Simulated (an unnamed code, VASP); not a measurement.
# Timings for B6P6: r²SCAN

The system is a slab of composition B6P6. A relaxation of the atoms at the r²SCAN level (12 atoms, 8×6×1 k mesh) took 2.4 min in the unnamed code, on 4 threads of an Intel Xeon Platinum 8259CL (Cascade Lake).

Starting cell: 12 atoms, edges of 3.208, 4.536 and 22.019 Å, angles of 90°. Relaxation of the atoms, run with the unnamed code. Further output: fields on a grid. Settings: plane waves to 500 eV with PAW (an earlier set); an 8×6×1 k mesh; no spin polarisation. r²SCAN took 2.4 min on 4 threads of an Intel Xeon Platinum 8259CL (Cascade Lake). Result: gap 0.73 eV.

Another structure of this composition, at the start: 12 atoms, edges of 3.216, 4.548 and 22.040 Å, angles of 90°. Relaxation of the atoms, computed with VASP 6.6.1. Settings: plane waves to 450 eV with PAW (B, P); an 8×6×1 k mesh; no spin polarisation. PBE result: gap 0.50 eV.

The r²SCAN run was launched with `dft run input.yaml --threads 4 --pin off --max-ram 10240MiB --backend cpu --events-out ev --progress --plain --runs-dir out`.

Each time is the wall time of a single run on a host shared with other jobs, which makes it rough. The unnamed code was a development build of December 2026, and later builds may differ in speed. Gaps lie between the cell's highest filled and lowest empty level on the k mesh. The results hold for the settings shown, and need not be converged.
